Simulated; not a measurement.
# What PBE and PBE0 cost for TiHOF3

TiHOF3 has 6 atoms, and is taken here with a charge of +1 and with spin multiplicity 2. A run at the PBE0-D4/def2-TZVP level (175 basis functions) took 9.5 s, on 4 threads of an Arm Neoverse V1, building on an earlier run. Every run below took under a minute.

Neighbour distances: Ti–F 1.75 Å, Ti–O 1.77 Å, O–H 0.97 Å. Single points, run with an electronic-structure code. Settings: def2-TZVP (175 functions); unrestricted; no search from other starts; started from an earlier run. Each one ran with 4 threads of an Arm Neoverse V1.
- PBE-D4: 9.0 s; energy −1224.26078 hartree
- r²SCAN-D4: 17 s; energy −1224.64019 hartree
- PBE0-D4: 9.5 s; energy −1224.23264 hartree

No ratio to PBE-D4 is drawn for r²SCAN-D4 or PBE0-D4, because of a start from an earlier run.

The PBE0-D4 run was launched with `dft run in.yaml --threads 4 --pin off --events-out ev --progress --plain --max-ram 3916MiB`.

Each time is the wall time of a single run on a host shared with other jobs, which makes it rough. The program was a development build of December 2026, and later builds may differ in speed. The results hold for the settings shown, and need not be converged.
